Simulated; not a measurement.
# FeNF4 at 9 levels of theory: results, times and hardware

FeNF4 has 6 atoms, and is taken here with a charge of −1 and with spin multiplicity 3, which need not be its ground state. A run at the RPA@PBE/def2-SVPD level (146 basis functions) needed 11 s, on 4 threads of an Intel Xeon at 2.5 GHz, building on an earlier run. Every run below took under five minutes.

Neighbour distances: Fe–F 1.78 to 1.81 Å, Fe–N 1.61 Å. Single points, computed with an electronic-structure code. Settings: unrestricted; no search from other starts. Each run used 4 threads of an Intel Xeon at 2.5 GHz.

| Method | Basis | Energy (hartree) | Correlation energy (hartree) | Wall time | Notes |
| --- | --- | --- | --- | --- | --- |
| BLYP-D4 | def2-TZVPD (245 functions) | −1718.23598 | – | 19 s | started from an earlier run |
| PBE-D4 | def2-TZVPD (245 functions) | −1717.52202 | – | 18 s | started from an earlier run |
| B97M-V | def2-TZVPD (245 functions) | −1717.69721 | – | 55 s | started from an earlier run |
| r²SCAN-D4 | def2-TZVPD (245 functions) | −1717.95953 | – | 36 s | started from an earlier run |
| HF | STO-3G (43 functions) | −1694.54062 | – | 2.7 s |  |
| PBE0-D4 | def2-TZVPD (245 functions) | −1717.43070 | – | 38 s | started from an earlier run |
| r²SCAN0-D4 | def2-TZVPD (245 functions) | −1717.78110 | – | 58 s | started from an earlier run |
| ωB97X-V | def2-TZVPD (245 functions) | −1717.78157 | – | 2.0 min | started from an earlier run |
| RPA@PBE | def2-SVPD (146 functions) | −1715.98630 | −2.29803 | 11 s | 10 frozen orbitals; started from an earlier run |

No ratio to PBE-D4/def2-TZVPD is drawn for the higher levels, because of different settings or a start from an earlier run. ⟨S²⟩ of the unrestricted determinant reaches 3.77, against 2.00 for a pure spin state.

The RPA@PBE/def2-SVPD run was launched with `dft run in.yaml --threads 4 --pin off --events-out ev --progress --plain --max-ram 3916MiB`.

Times are wall-clock times, each measured once on a host shared with other jobs, which makes it rough. The program was a development build of December 2026, and later builds may differ in speed. The results hold for the settings shown, and need not be converged.
